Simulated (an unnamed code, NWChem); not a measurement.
# CHAlClNO

CHAlClNO (SMILES O=C=[N][AlH][Cl]) has 6 atoms, and is taken here as neutral and with spin multiplicity 1.

Neighbour distances include: Al–Cl 2.08 Å, Al–N 1.76 Å, C–O 1.16 Å, C–N 1.20 Å. Single points, run with the unnamed code. Hardware for each run: 1 thread of an Intel Xeon Platinum 8259CL (Cascade Lake).

| Method | Basis | Energy (hartree) | Correlation energy (hartree) | HOMO–LUMO gap (eV) | Dipole (D) | Wall time | Notes |
| --- | --- | --- | --- | --- | --- | --- | --- |
| r²SCAN | pcseg-2 (172 functions) | −871.39902 | – | 5.82 | 1.59 | 35 s | also forces |
| HF | def2-SVP (83 functions) | −868.97154 | – | 13.68 | 1.79 | 4.5 s | also forces |
| B3LYP | 6-31G* (85 functions) | −871.43418 | – | 6.75 | 1.53 | 12 s | also forces |
| PBE0 | def2-SVP (83 functions) | −870.63980 | – | 7.36 | 1.50 | 11 s | also forces |
| CCSDTQ | STO-3G (34 functions) | −859.52469 | −0.24503 | – | – | 83 s | 13 frozen orbitals; low accuracy setting |

At the same numerical settings on the same kind of machine, PBE0/def2-SVP took about 2.3 times as long as HF/def2-SVP. No ratio to HF/def2-SVP is drawn for B3LYP/6-31G* or CCSDTQ/STO-3G, since the runs differ in settings.

The geometry is the same as above. Single points, run with NWChem 7.2.2 or 7.3.0.

| Method | Basis | Energy (hartree) | Correlation energy (hartree) | HOMO–LUMO gap (eV) | Dipole (D) | Notes |
| --- | --- | --- | --- | --- | --- | --- |
| r²SCAN | def2-TZVP (173 functions) | −871.52360 | – | – | 1.55 | density fitting |
| B3LYP | 6-31G* (85 functions) | −871.43418 | – | 6.75 | 1.53 | Cartesian functions; also forces |
| MP2 | 6-31G* (80 functions) | −869.90488 | −0.61955 | – | – | 13 frozen orbitals |

No ratio to r²SCAN/def2-TZVP is drawn for B3LYP/6-31G* or MP2/6-31G*, since the runs differ in hardware or settings.

The MP2/6-31G* run was launched with `nwchem chalclno.nw > chalclno.out`.

Times are wall-clock times, each measured once, in some cases on a host shared with other jobs. The times of the unnamed code are those of a development build of December 2026. Unless noted, its times include a search for a lower state from other starts. Results belong to these settings; their convergence is not shown here.
